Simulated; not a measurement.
# Al3BC3: results and run times by method

The system is a crystal of composition Al3BC3. A run at the r²SCAN level (14 atoms, 9×9×2 k mesh) finished in 26 s, on 1 thread of an Arm Neoverse V2. Every run below took under a minute.

Cell: 14 atoms, space group P6_3/mmc, edges of 3.427, 3.427 and 15.888 Å, angles of 90°, 90° and 120°, 11.55 Å³ per atom. Single points with forces and stress, computed with an electronic-structure code. Settings: no spin polarisation.

| Method | Basis | k mesh | Gap (eV) | Pressure (GPa) | Largest force (eV/Å) | Wall time | Hardware | Notes |
| --- | --- | --- | --- | --- | --- | --- | --- | --- |
| PBE | PAW, 420 eV | 6×6×1 | 1.76 | 0.1 | 0.020 | 3.0 s | 1 thread, Arm Neoverse V1 |  |
| r²SCAN | PAW, 500 eV | 9×9×2 | 2.20 | −2.7 | 0.129 | 26 s | 1 thread, Arm Neoverse V2 | also populations, fields on a grid and field gradients |

No cost ratio is given, since the runs differ in hardware and settings.

The r²SCAN run was launched with `dft run input.yaml --threads 1 --pin off --max-ram 2560MiB --backend cpu --events-out ev --progress --plain --runs-dir out`.

Times are wall-clock times, each measured once on a shared host, where other jobs can slow it. The program was a development build of December 2026, and later builds may differ in speed. Gaps are read on the k mesh, which can miss the band edges. Results belong to these settings; their convergence is not shown here.
